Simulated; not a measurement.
BGeNH: results and run times by method

BGeNH has 4 atoms, and is taken here with a charge of +1 and with spin multiplicity 1. A run at the CCSDT(Q)/cc-pVDZ level (60 basis functions) finished in 3.2 min, on 1 thread of an Arm Neoverse V1. Every run below took under five minutes.

Neighbour distances: Ge–N 1.83 Å, B–N 1.26 Å, Ge–H 1.60 Å. Single points, run with an electronic-structure code. Settings: cc-pVDZ (60 functions). Each one ran with 1 thread of an Arm Neoverse V1.

Method         Energy (hartree)  Correlation energy (hartree)  Wall time  Notes
BLYP           −2156.80804       –                             7.5 s      unrestricted
PBE            −2156.34236       –                             7.5 s      unrestricted
r²SCAN         −2156.70237       –                             20 s       unrestricted
HF             −2154.68981       –                             6.0 s      unrestricted
HSE06          −2156.39116       –                             6.5 s      unrestricted
PBE0           −2156.39423       –                             7.5 s      unrestricted
ωB97M-V        −2156.61384       –                             34 s       unrestricted
B2PLYP         −2156.26554       –                             9.0 s      16 frozen orbitals; unrestricted
RPA@PBE        −2155.11100       −0.46522                      9.0 s      16 frozen orbitals; unrestricted
MRCISD+Q(8,8)  −2154.98202       –                             16 s       frozen core
CCSD(T)        −2154.98631       −0.29650                      36 s       16 frozen orbitals; unrestricted
CCSDT(Q)       −2154.98992       −0.30010                      3.2 min    16 frozen orbitals; unrestricted

No ratio to PBE is drawn for the higher levels, because of different settings or searches for a lower state. ⟨S²⟩ of the unrestricted determinant reaches 1.05, against 0.00 for a pure spin state. CCSDT(Q) lies 3.61 millihartree below CCSD(T).

The CCSDT(Q) run was launched with:
    dft run in.yaml --threads 1 --pin off --events-out ev --progress --plain --max-ram 2393MiB

Each time is the wall time of a single run on a shared host, where other jobs can slow it. The times of the program are those of a development build of December 2026. Unless noted, its times include a search for a lower state from other starts. Results belong to these settings; their convergence is not shown here.
